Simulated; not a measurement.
# The cost of calculations on Sn5Cl4

Sn5Cl4 has 9 atoms, and is taken here with a charge of +1 and with spin multiplicity 2. A run at the MP2/def2-SVP level (202 basis functions) finished in 40 s, on 6 threads of an Intel Xeon at 2.5 GHz, building on an earlier run. Every run below took under a minute.

Neighbour distances: Sn–Sn 2.86 to 3.07 Å, Sn–Cl 2.56 to 2.81 Å. Single points, computed with an electronic-structure code. Settings: def2-SVP (202 functions); unrestricted; no search from other starts; core potential; started from an earlier run. Hardware for each run: 6 threads of an Intel Xeon at 2.5 GHz.

| Method | Energy (hartree) | Correlation energy (hartree) | Wall time | Notes |
| --- | --- | --- | --- | --- |
| PBE-D4 | −2911.12096 | – | 13 s | also forces |
| r²SCAN-D4 | −2912.13058 | – | 31 s |  |
| PBE0-D4 | −2911.28434 | – | 33 s |  |
| PBE-QIDH | −2909.43661 | – | 57 s | 40 frozen orbitals |
| MP2 | −2905.22590 | −0.96773 | 40 s | 40 frozen orbitals |

No ratio to PBE-D4 is drawn for the higher levels, since the runs differ in settings. ⟨S²⟩ of the unrestricted determinant reaches 1.04, against 0.75 for a pure spin state.

The MP2 run was launched with `dft run in.yaml --threads 6 --pin off --events-out ev --progress --plain --max-ram 7833MiB`.

Times are wall-clock times, each measured once on a shared host, where other jobs can slow it. The program was a development build of December 2026, and later builds may differ in speed. The results hold for the settings shown, and need not be converged.
